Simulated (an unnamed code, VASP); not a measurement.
# CO2: results and run times by method

The system is a crystal of composition CO2. A relaxation of cell and atoms at the r²SCAN+rVV10 level (6 atoms, 8×8×8 k mesh) needed 1.7 min in the unnamed code, on 2 threads of an AMD EPYC 9R45 (Zen 5).

Starting cell: 6 atoms, space group Ibam, edges of 4.932 Å, angles of 111.2°, 86.7° and 134.1°, 12.81 Å³ per atom. Relaxation of cell and atoms, computed with the unnamed code. Further output: fields on a grid. Settings: plane waves to 500 eV with PAW; an 8×8×8 k mesh; no spin polarisation. r²SCAN+rVV10 took 1.7 min on 2 threads of an AMD EPYC 9R45 (Zen 5). Result: relaxed volume 9.76 Å³/atom, gap 8.75 eV.

The cell is the same as at the start above. Single point with forces, stress and fields on a grid, run with VASP 6.6.1. Settings: plane waves to 600 eV with PAW (C, O); a 6×6×6 k mesh; no spin polarisation; PBEsol. Result: gap 7.41 eV, pressure 1.3 GPa, largest force 0.292 eV/Å.

The r²SCAN+rVV10 run was launched with `dft run input.yaml --threads 2 --pin off --max-ram 2211MiB --backend cpu --events-out ev --progress --plain --runs-dir out`.

Each time is the wall time of a single run on a host shared with other jobs, which makes it rough. The unnamed code was a development build of December 2026, and later builds may differ in speed. Gaps are read on the k mesh, which can miss the band edges. The results hold for the settings shown, and need not be converged.
